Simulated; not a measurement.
# AlSiHS2: results and run times by method

AlSiHS2 (SMILES [AlH-]12[si-]3[s+]1[s+]32) has 5 atoms, and is taken here as neutral and with spin multiplicity 1. A run at the r²SCAN-D4/def2-SVP level (77 basis functions) took 6.9 s, on 1 thread of an AMD EPYC (Zen 3). Every run below took under ten seconds.

Neighbour distances include: S–S 2.08 Å, Si–S 2.49 Å, Al–S 2.38 to 2.39 Å, Al–Si 2.37 Å. Single points, run with an electronic-structure code. Each one ran with 1 thread of an AMD EPYC (Zen 3).

| Method | Basis | Energy (hartree) | Wall time | Notes |
| --- | --- | --- | --- | --- |
| r²SCAN-D4 | def2-SVP (77 functions) | −1328.40716 | 6.9 s | no search from other starts |
| HF | STO-3G (37 functions) | −1311.50474 | 1.1 s |  |

No cost ratio is given, since the runs differ in settings. A busy host probably lengthened the run of r²SCAN-D4/def2-SVP.

The r²SCAN-D4/def2-SVP run was launched with `dft run input.yaml --threads 1 --pin off --max-ram 2610MiB --events-out events.jsonl --progress --plain --runs-dir runs`.

Times are wall-clock times, each measured once on a host shared with other jobs, which makes it rough. The times of the program are those of a development build of December 2026. Unless noted, its times include a search for a lower state from other starts. The results hold for the settings shown, and need not be converged.
